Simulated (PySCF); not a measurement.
# Timings for C5H4NS: BHandHLYP, PBE0 and more

C5H4NS (SMILES S=c1c[c]cc[nH]1) has 11 atoms, and is taken here as neutral and with spin multiplicity 2. A run at the PBE0-D3(BJ)/def2-TZVP level (247 basis functions) took 34 s in PySCF, on 1 thread of an Arm Neoverse V1. Every run below took under five minutes.

Neighbour distances include: C–S 1.66 Å, C–N 1.35 to 1.39 Å, C–C 1.35 to 1.45 Å, N–H 1.02 Å. Single points, computed with PySCF 2.14.0 (with in-house routines). Settings: def2-TZVP (247 functions); unrestricted; density fitting.

| Method | Energy (hartree) | Dipole (D) | Wall time | Hardware |
| --- | --- | --- | --- | --- |
| BHandHLYP | −645.74140 | 5.35 | 36 s | 1 thread, Arm Neoverse V1 |
| M06-2X | −645.77510 | 5.18 | 2.2 min | 1 thread, Arm Neoverse N1 |
| PBE0-D3(BJ) | −645.47857 | 5.08 | 34 s | 1 thread, Arm Neoverse V1 |

No ratio to BHandHLYP is drawn for M06-2X, since the runs differ in hardware and settings.

Times are wall-clock times, each measured once on a host shared with other jobs, which makes it rough. Results belong to these settings; their convergence is not shown here.
